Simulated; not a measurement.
# How long does r²SCAN take for GaGeNH2F2?

GaGeNH2F2 (SMILES [NH2+]=[Ge-][Ga]([F])[F]) has 7 atoms, and is taken here as neutral and with spin multiplicity 3, which need not be its ground state. A run at the r²SCAN-D4/def2-SVP level (116 basis functions) needed 4.8 s, on 2 threads of an Intel Xeon Platinum 8259CL (Cascade Lake). Every run below took under a minute.

Neighbour distances: Ga–Ge 2.57 Å, Ga–F 1.83 Å, Ge–N 1.86 Å, N–H 1.01 Å. Single points, run with an electronic-structure code. Settings: unrestricted. Each one ran with 2 threads of an Intel Xeon Platinum 8259CL (Cascade Lake).

| Method | Basis | Energy (hartree) | Wall time | Notes |
| --- | --- | --- | --- | --- |
| r²SCAN-D4 | def2-SVP (116 functions) | −4256.71715 | 4.8 s | no search from other starts |
| HF | STO-3G (53 functions) | −4203.63823 | 20 s |  |

No ratio is drawn from the two times, since the runs differ in settings.

The r²SCAN-D4/def2-SVP run was launched with `dft run input.yaml --threads 2 --pin off --max-ram 4350MiB --events-out events.jsonl --progress --plain --runs-dir runs`.

Times are wall-clock times, each measured once on a shared host, where other jobs can slow it. The program was a development build of December 2026, and later builds may differ in speed. Unless noted, its times include a search for a lower state from other starts. Results belong to these settings; their convergence is not shown here.
